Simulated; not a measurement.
# What HF and r²SCAN cost for CH2GeSn

CH2GeSn (SMILES [CH2]=[Ge]=[Sn]) has 5 atoms, and is taken here as neutral and with spin multiplicity 1. A run at the r²SCAN-D4/def2-SVP level (82 basis functions) took 1.4 s, on 2 threads of an Intel Xeon Platinum 8259CL (Cascade Lake).

Neighbour distances: Sn–Ge 2.42 Å, Ge–C 1.86 Å, C–H 1.08 Å. Single points, run with an electronic-structure code. Hardware for each run: 2 threads of an Intel Xeon Platinum 8259CL (Cascade Lake).

| Method | Basis | Energy (hartree) | Wall time | Notes |
| --- | --- | --- | --- | --- |
| r²SCAN-D4 | def2-SVP (82 functions) | −2330.29288 | 1.4 s | no search from other starts; core potential |
| HF | STO-3G (52 functions) | −8053.43902 | 1.1 s |  |

No ratio is drawn from the two times, since the runs differ in settings.

The r²SCAN-D4/def2-SVP run was launched with `dft run input.yaml --threads 2 --pin off --max-ram 4350MiB --events-out events.jsonl --progress --plain --runs-dir runs`.

Each time is the wall time of a single run on a host shared with other jobs, which makes it rough. The program was a development build of December 2026, and later builds may differ in speed. Unless noted, its times include a search for a lower state from other starts. The results hold for the settings shown, and need not be converged.
